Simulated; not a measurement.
# What r²SCAN and CCSD(T) cost for C4H6N2O2Si

C4H6N2O2Si (SMILES O=C(O)c1cn([SiH3])cn1) has 15 atoms, and is taken here as neutral and with spin multiplicity 1. A run at the CCSD(T)/def2-SVP level (160 basis functions) took 53 s, on 4 threads of an Arm Neoverse V2. Every run below took under a minute.

Neighbour distances include: Si–N 1.78 Å, C–O 1.21 to 1.33 Å, C–N 1.30 to 1.38 Å, C–C 1.38 to 1.47 Å. Single points, run with an electronic-structure code. Each run used 4 threads of an Arm Neoverse V2.

| Method | Basis | Energy (hartree) | Correlation energy (hartree) | Wall time | Notes |
| --- | --- | --- | --- | --- | --- |
| MP2 | def2-TZVPP (374 functions) | −704.33813 | −1.60563 | 11 s | 13 frozen orbitals |
| CCSD(T) | def2-SVP (160 functions) | −703.53885 | −1.38943 | 53 s | 13 frozen orbitals |

No ratio is drawn from the two times, since the runs differ in settings.

Another geometry was used too. Neighbour distances include: Si–N 1.76 Å, C–O 1.21 to 1.34 Å, C–N 1.29 to 1.37 Å, C–C 1.37 to 1.46 Å. Single point, run with an electronic-structure code. Settings: def2-SVP (160 functions); no search from other starts. r²SCAN-D4 took 2.2 s on 4 threads of an Arm Neoverse V2. Result: energy −704.86562 hartree.

The CCSD(T)/def2-SVP run was launched with `dft run input.yaml --threads 4 --pin off --max-ram 7830MiB --events-out events.jsonl --progress --plain --runs-dir runs`.

Times are wall-clock times, each measured once on a shared host, where other jobs can slow it. The program was a development build of December 2026, and later builds may differ in speed. Unless noted, its times include a search for a lower state from other starts. The results hold for the settings shown, and need not be converged.
